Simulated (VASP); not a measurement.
# In2Sb3O: results and run times by method

The system is a crystal of composition In2Sb3O. A run at the r²SCAN level (6 atoms, 12×12×4 k mesh) finished in 21 min in VASP, with 1 MPI rank on an Intel Xeon.

Cell: 6 atoms, space group P3m1, edges of 4.219, 4.219 and 10.715 Å, angles of 90°, 90° and 120°, 27.53 Å³ per atom. Single points with forces and stress, computed with VASP 6.6.1. Settings: a 12×12×4 k mesh; no spin polarisation. Hardware for each run: 1 MPI rank on an Intel Xeon.
- PBE (plane waves to 600 eV with PAW (In_d, O, Sb)): 7.7 min; no gap, pressure 0.0 GPa, largest force 0.043 eV/Å
- r²SCAN (plane waves to 660 eV with PAW (In_d, O, Sb)): 21 min; no gap, pressure −1.6 GPa, largest force 0.209 eV/Å

No ratio is drawn from the two times, since the runs differ in settings. The time of r²SCAN includes a first step with PBE, which took 7.0 min.

Each step of the r²SCAN run was launched with `mpirun -np 1 vasp_std > vasp.out`.

Times are wall-clock times, each measured once on a host shared with other jobs, which makes it rough. The results hold for the settings shown, and need not be converged.
